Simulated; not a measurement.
# Timings for C2H7SZn: HF and r²SCAN

C2H7SZn has 11 atoms, and is taken here with a charge of +1 and with spin multiplicity 1. A run at the r²SCAN-D4/def2-SVP level (112 basis functions) finished in 2.7 s, on 2 threads of an Intel Xeon at 2.7 GHz. Every run below took under ten seconds.

Neighbour distances include: Zn–S 2.82 Å, C–S 1.85 Å, C–C 1.51 Å, S–H 1.35 to 1.40 Å. Single points, computed with an electronic-structure code. Each run used 2 threads of an Intel Xeon at 2.7 GHz.

| Method | Basis | Energy (hartree) | Wall time | Notes |
| --- | --- | --- | --- | --- |
| r²SCAN-D4 | def2-SVP (112 functions) | −2257.16863 | 2.7 s | no search from other starts |
| HF | STO-3G (44 functions) | −2229.02349 | 2.7 s |  |

No cost ratio is given, since the runs differ in settings.

The r²SCAN-D4/def2-SVP run was launched with `dft run input.yaml --threads 2 --pin off --max-ram 4350MiB --events-out events.jsonl --progress --plain --runs-dir runs`.

Each time is the wall time of a single run on a shared host, where other jobs can slow it. The times of the program are those of a development build of December 2026. Unless noted, its times include a search for a lower state from other starts. The results hold for the settings shown, and need not be converged.
